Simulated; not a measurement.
# How long does CCSDT(Q) take for GaN2H?

GaN2H has 4 atoms, and is taken here as neutral and with spin multiplicity 1. A run at the CCSDT(Q)/cc-pVTZ level (117 basis functions) finished in 80 s, on one NVIDIA H100 GPU and 2 threads of an AMD EPYC 7R13 (Zen 3). Every run below took under five minutes.

Neighbour distances: Ga–N 1.97 Å, N–N 1.12 Å, Ga–H 1.58 Å. Single points, computed with an electronic-structure code. Settings: unrestricted.

| Method | Basis | Energy (hartree) | Correlation energy (hartree) | Wall time | Hardware | Notes |
| --- | --- | --- | --- | --- | --- | --- |
| BLYP | cc-pVDZ (60 functions) | −2034.94875 | – | 8.0 s | 1 thread, Arm Neoverse V2 |  |
| PBE | cc-pVDZ (60 functions) | −2034.47918 | – | 8.5 s | 1 thread, Arm Neoverse V2 |  |
| r²SCAN | cc-pVDZ (60 functions) | −2034.81582 | – | 33 s | 1 thread, Arm Neoverse V2 |  |
| HF | cc-pVDZ (60 functions) | −2032.66474 | – | 4.4 s | 1 thread, Arm Neoverse V2 |  |
| B3LYP | cc-pVDZ (60 functions) | −2034.94025 | – | 3.5 s | 1 thread, Arm Neoverse V2 |  |
| PBE0 | cc-pVDZ (60 functions) | −2034.50680 | – | 4.6 s | 1 thread, Arm Neoverse V2 |  |
| ωB97M-V | cc-pVDZ (60 functions) | −2034.75362 | – | 14 s | 1 thread, Arm Neoverse V2 |  |
| B2PLYP | cc-pVDZ (60 functions) | −2034.37509 | – | 11 s | 1 thread, Arm Neoverse V2 | 16 frozen orbitals |
| MP2 | 6-31G (49 functions) | −2032.56405 | −0.27164 | 11 s | 1 thread, Arm Neoverse V2 | 16 frozen orbitals; also forces |
| RPA@PBE | cc-pVDZ (60 functions) | −2033.21090 | −0.59524 | 14 s | 1 thread, Arm Neoverse V2 | 16 frozen orbitals |
| CCSD(T) | cc-pVDZ (60 functions) | −2033.06891 | −0.40416 | 17 s | 1 thread, Arm Neoverse V2 | 16 frozen orbitals |
| CCSDT(Q) | cc-pVDZ (60 functions) | −2033.07214 | −0.40739 | 3.4 min | 1 thread, Arm Neoverse V2 | 16 frozen orbitals |
| CCSDT(Q) | cc-pVTZ (117 functions) | −2033.25120 | −0.48558 | 80 s | 1 × NVIDIA H100 + 2 threads, AMD EPYC 7R13 (Zen 3) | 16 frozen orbitals |

No ratio to PBE/cc-pVDZ is drawn for the higher levels, because of different hardware or settings or searches for a lower state. ⟨S²⟩ of the unrestricted determinant reaches 0.51, against 0.00 for a pure spin state. CCSDT(Q)/cc-pVDZ lies 3.23 millihartree below CCSD(T)/cc-pVDZ. The T1 diagnostic reaches 0.089, so coupled cluster is less dependable here than usual.

The CCSDT(Q)/cc-pVTZ run was launched with `dft run in.yaml --threads 2 --pin off --events-out ev --progress --plain --max-ram 24576MiB --backend cuda --devices 0, --max-vram 18GiB`.

Each time is the wall time of a single run on a host shared with other jobs, which makes it rough. Other jobs may have used the GPU too. The program was a development build of December 2026, and later builds may differ in speed. Unless noted, its times include a search for a lower state from other starts. The results hold for the settings shown, and need not be converged.
